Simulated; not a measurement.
# What PBE0 and MP2 cost for AlBPF3

AlBPF3 has 6 atoms, and is taken here as neutral and with spin multiplicity 1. A run at the MP2/def2-TZVPP level (208 basis functions) finished in 6.6 s, on 1 thread of an Intel Xeon Platinum 8488C (Sapphire Rapids).

Neighbour distances: Al–P 2.26 Å, Al–F 1.65 to 1.67 Å, B–P 1.73 Å, B–F 1.28 Å. Single points, run with an electronic-structure code. Each one ran with 1 thread of an Intel Xeon Platinum 8488C (Sapphire Rapids).

| Method | Basis | Energy (hartree) | Correlation energy (hartree) | HOMO–LUMO gap (eV) | Dipole (D) | Wall time | Notes |
| --- | --- | --- | --- | --- | --- | --- | --- |
| PBE0 | def2-TZVPD (243 functions) | −907.97758 | – | 5.95 | 1.96 | 15 s | also forces |
| MP2 | def2-TZVPP (208 functions) | −907.08519 | −1.05064 | – | – | 6.6 s | 14 frozen orbitals |
| CCSD(T) | def2-SVP (92 functions) | −906.25502 | −0.84013 | – | – | 7.5 s | 14 frozen orbitals |

No ratio to PBE0/def2-TZVPD is drawn for MP2/def2-TZVPP or CCSD(T)/def2-SVP, since the runs differ in settings.

The MP2/def2-TZVPP run was launched with `dft run input.yaml --threads 1 --pin off --max-ram 2610MiB --events-out events.jsonl --progress --plain --runs-dir runs`.

Each time is the wall time of a single run on a shared host, where other jobs can slow it. The program was a development build of December 2026, and later builds may differ in speed. Unless noted, its times include a search for a lower state from other starts. Results belong to these settings; their convergence is not shown here.
